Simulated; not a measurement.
What PBE and RPA@PBE cost for Zr2Se4

Zr2Se4 has 6 atoms, and is taken here with a charge of +1 and with spin multiplicity 2. A run at the RPA@PBE/def2-TZVP level (272 basis functions) took 28 s, on 4 threads of an Intel Xeon at 2.7 GHz, building on an earlier run. Every run below took under a minute.

Neighbour distances: Zr–Zr 3.49 Å, Zr–Se 2.36 to 2.54 Å. Single points, run with an electronic-structure code. Settings: def2-TZVP (272 functions); unrestricted; no search from other starts; core potential; started from an earlier run. Each one ran with 4 threads of an Intel Xeon at 2.7 GHz.

Method     Energy (hartree)  Correlation energy (hartree)  Wall time  Notes
BLYP-D4    −9700.47642       –                             12 s
PBE-D4     −9698.96308       –                             13 s       also forces
B97M-V     −9698.60259       –                             38 s
r²SCAN-D4  −9700.35696       –                             24 s
B3LYP-D4   −9700.51977       –                             24 s
PBE0-D4    −9699.19107       –                             25 s
MP2        −9694.09581       −1.65273                      43 s       36 frozen orbitals
RPA@PBE    −9694.73547       −2.43338                      28 s       36 frozen orbitals

No ratio to PBE-D4 is drawn for the higher levels, since the runs differ in settings. ⟨S²⟩ of the unrestricted determinant reaches 1.48, against 0.75 for a pure spin state.

The RPA@PBE run was launched with:
    dft run in.yaml --threads 4 --pin off --events-out ev --progress --plain --max-ram 4787MiB

Each time is the wall time of a single run on a host shared with other jobs, which makes it rough. The program was a development build of December 2026, and later builds may differ in speed. Results belong to these settings; their convergence is not shown here.
